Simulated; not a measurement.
# Al3As4: results and run times by method

Al3As4 has 7 atoms, and is taken here with a charge of +1 and with spin multiplicity 3, which need not be its ground state. A run at the PBE0-D4/def2-TZVP level (303 basis functions) took 48 s, on 4 threads of an Arm Neoverse V1.

Neighbour distances: As–As 2.53 Å, Al–As 2.42 to 2.89 Å, Al–Al 2.69 to 2.80 Å. Single points, run with an electronic-structure code. Settings: def2-TZVP (303 functions); unrestricted; no search from other starts. Hardware for each run: 4 threads of an Arm Neoverse V1.
- PBE-D4 (started from an earlier run): 20 s; energy −9669.02478 hartree
- PBE0-D4: 48 s; energy −9669.32356 hartree

No cost ratio is given, since the runs differ in settings.

The PBE0-D4 run was launched with `dft run in.yaml --threads 4 --pin off --events-out ev --progress --plain --max-ram 6963MiB`.

Each time is the wall time of a single run on a host shared with other jobs, which makes it rough. The program was a development build of December 2026, and later builds may differ in speed. The results hold for the settings shown, and need not be converged.
